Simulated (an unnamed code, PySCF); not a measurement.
# C2H8AlN: results and run times by method

C2H8AlN has 12 atoms, and is taken here as neutral and with spin multiplicity 1. A run at the CCSD(T)/def2-TZVPP level (247 basis functions) finished in 1.7 min in the unnamed code, on 4 threads of an Arm Neoverse V1.

Neighbour distances include: Al–N 2.23 Å, Al–C 2.02 Å, C–N 1.47 Å, N–H 1.01 to 1.02 Å. The geometry need not be a minimum. Single points, computed with the unnamed code. Each run used 4 threads of an Arm Neoverse V1.

| Method | Basis | Energy (hartree) | Correlation energy (hartree) | HOMO–LUMO gap (eV) | Wall time | Notes |
| --- | --- | --- | --- | --- | --- | --- |
| BLYP-D4 | def2-TZVPP (247 functions) | −378.19474 | – | – | 2.0 s |  |
| PBE-D4 | def2-TZVPP (247 functions) | −377.92807 | – | – | 2.0 s |  |
| B97M-V | def2-TZVPP (247 functions) | −378.17675 | – | – | 8.5 s |  |
| r²SCAN-D4 | def2-TZVPP (247 functions) | −378.12950 | – | – | 4.1 s |  |
| HF | STO-3G (32 functions) | −372.15596 | – | – | 0.10 s |  |
| B3LYP-D4 | def2-TZVPP (247 functions) | −378.29044 | – | – | 2.4 s |  |
| PBE0-D4 | def2-TZVPP (247 functions) | −377.96907 | – | 3.71 | 2.7 s |  |
| ωB97M-V | def2-TZVPP (247 functions) | −378.14922 | – | – | 8.0 s |  |
| B2PLYP | def2-TZVPP (247 functions) | −378.00115 | – | – | 5.5 s | 8 frozen orbitals |
| MP2 | def2-QZVPP (481 functions) | −377.50328 | −0.69769 | – | 27 s | 8 frozen orbitals |
| RPA@PBE | def2-TZVPP (247 functions) | −377.87935 | −1.12803 | – | 6.5 s | 8 frozen orbitals |
| CCSD(T) | def2-TZVPP (247 functions) | −377.52311 | −0.73103 | – | 1.7 min | 8 frozen orbitals |

With matching settings and hardware, B2PLYP/def2-TZVPP took about 2.8 times as long as PBE-D4/def2-TZVPP, RPA@PBE/def2-TZVPP about 3.3 times and CCSD(T)/def2-TZVPP about 52 times. No ratio to PBE-D4/def2-TZVPP is drawn for MP2/def2-QZVPP, since the runs differ in settings.

Another geometry was used too. Neighbour distances include: Al–N 1.78 Å, Al–C 1.96 Å, C–N 1.44 Å, Al–H 1.59 Å. NMR calculations, computed with PySCF 2.14.0 (with in-house routines). Settings: pcSseg-2 (263 functions); density fitting. Each one ran with 1 thread of an Arm Neoverse V1.

| Method | Mean C shielding (ppm) | Mean H shielding (ppm) | HOMO–LUMO gap (eV) |
| --- | --- | --- | --- |
| PBE | 168.9 | 29.40 | 4.34 |
| B3LYP | 169.1 | 29.71 | 5.91 |

The CCSD(T)/def2-TZVPP run was launched with `dft run in.yaml --threads 4 --pin off --events-out ev --progress --plain --max-ram 9574MiB`.

Each time is the wall time of a single run on a host shared with other jobs, which makes it rough. The times of the unnamed code are those of a development build of December 2026. Unless noted, its times include a search for a lower state from other starts. Results belong to these settings; their convergence is not shown here.
